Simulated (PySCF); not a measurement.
# How long does PBE0 take for C3H2N2O3?

C3H2N2O3 (SMILES O=COc1ncon1) has 10 atoms, and is taken here as neutral and with spin multiplicity 1. A TDDFT calculation at the PBE0/def2-SVPD level (185 basis functions) finished in 23 s in PySCF, on 1 thread of an Arm Neoverse V1.

Neighbour distances: N–O 1.35 Å, C–O 1.18 to 1.35 Å, C–N 1.29 to 1.36 Å, C–H 1.07 to 1.10 Å. TDDFT calculations with polarisability, run with PySCF 2.14.0 (with in-house routines). Settings: density fitting. Each run used 1 thread of an Arm Neoverse V1.

| Method | Basis | Lowest singlet excitation (eV) | HOMO–LUMO gap (eV) | Wall time | Notes |
| --- | --- | --- | --- | --- | --- |
| KT3 | ANO-RCC-VDZP (122 functions) | 5.33 | 5.19 | 11 s | 3 singlets; continuum solvent, acetonitrile |
| PBE0 | def2-SVPD (185 functions) | 5.61 | 7.35 | 23 s | 6 singlets and 2 triplets |

No ratio is drawn from the two times, since the runs differ in settings.

Times are wall-clock times, each measured once on a host shared with other jobs, which makes it rough. Results belong to these settings; their convergence is not shown here.
